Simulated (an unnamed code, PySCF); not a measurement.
# The cost of calculations on C3H5N

C3H5N (SMILES CC1=NC1) has 9 atoms, and is taken here as neutral and with spin multiplicity 1. A run at the CCSD(T)/def2-TZVPP level (194 basis functions) finished in 52 s in the unnamed code, on 2 threads of an Arm Neoverse V1.

Neighbour distances: C–N 1.25 to 1.53 Å, C–C 1.44 to 1.47 Å, C–H 1.09 Å. Single points, computed with the unnamed code. Each run used 2 threads of an Arm Neoverse V1.

| Method | Basis | Energy (hartree) | Correlation energy (hartree) | HOMO–LUMO gap (eV) | Dipole (D) | Wall time | Notes |
| --- | --- | --- | --- | --- | --- | --- | --- |
| LDA | def2-TZVPP (194 functions) | −170.52725 | – | 5.03 | – | 1.1 s |  |
| revPBE-D4 | def2-TZVPP (194 functions) | −172.04786 | – | 5.14 | – | 1.8 s |  |
| B97M-V | def2-TZVPP (194 functions) | −172.06958 | – | 5.85 | – | 8.5 s |  |
| r²SCAN-D4 | def2-TZVPP (194 functions) | −171.97081 | – | 5.60 | 2.75 | 4.3 s | also forces |
| HSE06-D4 | def2-TZVPP (194 functions) | −171.86022 | – | 6.84 | – | 2.7 s |  |
| PBE0-D4 | def2-TZVPP (194 functions) | −171.87042 | – | 7.64 | – | 2.4 s |  |
| r²SCAN0-D4 | def2-TZVPP (194 functions) | −171.94956 | – | 7.93 | – | 4.0 s |  |
| B2PLYP | def2-TZVPP (194 functions) | −171.92242 | – | – | – | 4.2 s | 4 frozen orbitals |
| MP2 | def2-QZVPP (378 functions) | −171.70115 | −0.73778 | – | – | 17 s | 4 frozen orbitals |
| RPA@PBE | def2-TZVPP (194 functions) | −172.03724 | −1.11828 | – | – | 4.2 s | 4 frozen orbitals |
| CCSD(T) | def2-TZVPP (194 functions) | −171.70660 | −0.75104 | – | – | 52 s | 4 frozen orbitals |

With matching settings and hardware, B2PLYP/def2-TZVPP took about 3.8 times as long as LDA/def2-TZVPP, RPA@PBE/def2-TZVPP about 3.8 times and CCSD(T)/def2-TZVPP about 47 times. No ratio to LDA/def2-TZVPP is drawn for r²SCAN-D4/def2-TZVPP or MP2/def2-QZVPP, since the runs differ in settings.

Another geometry was used too. Neighbour distances: C–N 1.25 to 1.50 Å, C–C 1.45 to 1.46 Å, C–H 1.08 to 1.09 Å. NMR calculations, run with PySCF 2.14.0 (with in-house routines). Settings: pcSseg-1 (93 functions); density fitting. Each one ran with 1 thread of an Arm Neoverse V2.

| Method | Mean C shielding (ppm) | Mean H shielding (ppm) | HOMO–LUMO gap (eV) |
| --- | --- | --- | --- |
| revPBE | 113.6 | 29.78 | 4.93 |
| WP04 | 103.6 | 30.00 | 6.30 |

The CCSD(T)/def2-TZVPP run was launched with `dft run in.yaml --threads 2 --pin off --events-out ev --progress --plain --max-ram 4352MiB`.

Times are wall-clock times, each measured once on a host shared with other jobs, which makes it rough. The times of the unnamed code are those of a development build of December 2026. Unless noted, its times include a search for a lower state from other starts. Results belong to these settings; their convergence is not shown here.
